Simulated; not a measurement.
Timings for CHBrSiSn: HF and r²SCAN

CHBrSiSn (SMILES Br[SiH]=[C]=[Sn]) has 5 atoms, and is taken here as neutral and with spin multiplicity 1. A run at the r²SCAN-D4/def2-SVP level (95 basis functions) needed 2.5 s, on 1 thread of an Intel Xeon Platinum 8259CL (Cascade Lake).

Neighbour distances: Sn–C 1.98 Å, Si–Br 2.26 Å, Si–C 1.75 Å, Si–H 1.45 Å. Single points, computed with an electronic-structure code. Hardware for each run: 1 thread of an Intel Xeon Platinum 8259CL (Cascade Lake).

Method     Basis                    Energy (hartree)  Wall time  Notes
r²SCAN-D4  def2-SVP (95 functions)  −3116.19501       2.5 s      no search from other starts; core potential
HF         STO-3G (60 functions)    −8831.39093       1.9 s

No ratio is drawn from the two times, since the runs differ in settings.

The r²SCAN-D4/def2-SVP run was launched with:
    dft run input.yaml --threads 1 --pin off --max-ram 2610MiB --events-out events.jsonl --progress --plain --runs-dir runs

Times are wall-clock times, each measured once on a shared host, where other jobs can slow it. The times of the program are those of a development build of December 2026. Unless noted, its times include a search for a lower state from other starts. Results belong to these settings; their convergence is not shown here.
